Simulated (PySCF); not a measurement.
# How long does PBE0 take for C2H6NP?

C2H6NP (SMILES CC#N.P) has 10 atoms, and is taken here as neutral and with spin multiplicity 1. An NMR calculation at the PBE0/pcSseg-2 level (235 basis functions) finished in 37 s in PySCF, on 1 thread of an Arm Neoverse V2.

Neighbour distances: C–N 1.16 Å, C–C 1.45 Å, P–H 1.42 to 1.43 Å, C–H 1.10 Å. No bond of normal length joins C2H3N and PH3, which come within 3.19 Å. TDDFT calculation with polarisability, run with PySCF 2.14.0 (with in-house routines). Settings: def2-SVPD (132 functions); density fitting. CAM-B3LYP (6 singlets and 2 triplets) took 14 s on 1 thread of an Arm Neoverse V2. Result: lowest singlet excitation 7.10 eV, HOMO–LUMO gap 10.13 eV.

The geometry is the same as above. NMR calculation with field gradients, computed with PySCF 2.14.0 (with in-house routines). Settings: pcSseg-2 (235 functions); density fitting. PBE0 took 37 s on 1 thread of an Arm Neoverse V2. Result: mean C shielding 119.9 ppm, mean H shielding 29.15 ppm, HOMO–LUMO gap 8.09 eV.

Times are wall-clock times, each measured once on a shared host, where other jobs can slow it. The results hold for the settings shown, and need not be converged.
